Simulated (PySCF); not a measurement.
# How long does ωB97X take for C2H6BrSi?

C2H6BrSi (SMILES C[Si](C)=[Br+]) has 10 atoms, and is taken here with a charge of +1 and with spin multiplicity 1. A run at the ωB97X-D3(BJ)/def2-TZVP level (183 basis functions) needed 7.8 s in PySCF, on 1 thread of an Arm Neoverse V2.

Neighbour distances: Si–Br 2.14 Å, Si–C 1.83 Å, C–H 1.10 to 1.11 Å. Single points, run with PySCF 2.14.0 (with in-house routines). Settings: density fitting. Each one ran with 1 thread of an Arm Neoverse V2.

| Method | Basis | Energy (hartree) | HOMO–LUMO gap (eV) | Wall time |
| --- | --- | --- | --- | --- |
| HSE06 | 6-31G (70 functions) | −2942.27121 | 4.97 | 5.1 s |
| ωB97X-D3(BJ) | def2-TZVP (183 functions) | −2943.28056 | 10.69 | 7.8 s |

No cost ratio is given, since the runs differ in settings.

Each time is the wall time of a single run on a host shared with other jobs, which makes it rough. The results hold for the settings shown, and need not be converged.
